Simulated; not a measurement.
# What HF and r²SCAN cost for C4H6Be

C4H6Be has 11 atoms, and is taken here as neutral and with spin multiplicity 1. A run at the r²SCAN-D4/def2-SVP level (95 basis functions) needed 0.72 s, on 2 threads of an Intel Xeon 6975P-C (Granite Rapids).

Neighbour distances: C–C 1.20 to 1.36 Å, Be–C 2.11 Å, C–H 1.05 Å, Be–H 1.30 Å. No bond of normal length joins C4H4Be, H and H, which come within 0.78 Å. Single points, computed with an electronic-structure code. Hardware for each run: 2 threads of an Intel Xeon 6975P-C (Granite Rapids).

| Method | Basis | Energy (hartree) | Wall time | Notes |
| --- | --- | --- | --- | --- |
| r²SCAN-D4 | def2-SVP (95 functions) | −170.30029 | 0.72 s | no search from other starts |
| HF | STO-3G (31 functions) | −167.26218 | 0.10 s |  |

No ratio is drawn from the two times, since the runs differ in settings.

The r²SCAN-D4/def2-SVP run was launched with `dft run input.yaml --threads 2 --pin off --max-ram 4350MiB --events-out events.jsonl --progress --plain --runs-dir runs`.

Times are wall-clock times, each measured once on a host shared with other jobs, which makes it rough. The times of the program are those of a development build of December 2026. Unless noted, its times include a search for a lower state from other starts. The results hold for the settings shown, and need not be converged.
